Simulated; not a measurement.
# How long does CCSD(T) take for Al2Sn2H6?

Al2Sn2H6 has 10 atoms, and is taken here as neutral and with spin multiplicity 1. A run at the CCSD(T)/def2-SVP level (118 basis functions) finished in 20 s, on 2 threads of an Arm Neoverse V1. Every run below took under a minute.

Neighbour distances include: Sn–Sn 3.14 Å, Al–Sn 2.68 to 3.10 Å, Al–Al 2.75 Å, Sn–H 1.91 to 1.99 Å. Single points, run with an electronic-structure code. Settings: core potential. Each one ran with 2 threads of an Arm Neoverse V1.

| Method | Basis | Energy (hartree) | Correlation energy (hartree) | HOMO–LUMO gap (eV) | Dipole (D) | Wall time | Notes |
| --- | --- | --- | --- | --- | --- | --- | --- |
| PBE0 | def2-TZVPD (252 functions) | −916.88458 | – | 3.94 | 1.42 | 17 s | also forces |
| MP2 | def2-TZVPP (268 functions) | −914.88007 | −0.84716 | – | – | 13 s | 18 frozen orbitals |
| CCSD(T) | def2-SVP (118 functions) | −914.29150 | −0.44644 | – | – | 20 s | 18 frozen orbitals |

No ratio to PBE0/def2-TZVPD is drawn for MP2/def2-TZVPP or CCSD(T)/def2-SVP, since the runs differ in settings.

The CCSD(T)/def2-SVP run was launched with `dft run input.yaml --threads 2 --pin off --max-ram 4350MiB --events-out events.jsonl --progress --plain --runs-dir runs`.

Each time is the wall time of a single run on a host shared with other jobs, which makes it rough. The program was a development build of December 2026, and later builds may differ in speed. Unless noted, its times include a search for a lower state from other starts. Results belong to these settings; their convergence is not shown here.
